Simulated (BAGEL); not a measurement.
# Timings for C2H5P2: HF, B3LYP and more

C2H5P2 (SMILES C=C[P-]P) has 9 atoms, and is taken here with a charge of −1 and with spin multiplicity 1. A run at the B3LYP/cc-pVDZ level (89 basis functions) needed 15 s in BAGEL, on 1 thread of an Intel Xeon Platinum 8488C (Sapphire Rapids).

Neighbour distances include: P–P 2.12 Å, C–P 1.77 Å, C–C 1.34 Å, P–H 1.39 to 1.41 Å. Single points, run with BAGEL 1.2.2. Settings: cc-pVDZ (89 functions); density fitting with qzvpp-jkfit. Hardware for each run: 1 thread of an Intel Xeon Platinum 8488C (Sapphire Rapids).

| Method | Energy (hartree) | HOMO–LUMO gap (eV) | Wall time |
| --- | --- | --- | --- |
| HF | −760.07962 | 10.41 | 2.6 s |
| B3LYP | −761.94263 | 4.56 | 15 s |
| PBE0 | −761.55345 | 4.93 | 14 s |

No ratio to HF is drawn for B3LYP or PBE0, because of a very short run. The highest filled level lies above zero in at least one run, where the extra charge is then held only by the finite basis.

The B3LYP run was launched with `BAGEL_NUM_THREADS=1 BAGEL job.json > job.out`.

Times are wall-clock times, each measured once on a shared host, where other jobs can slow it. The results hold for the settings shown, and need not be converged.
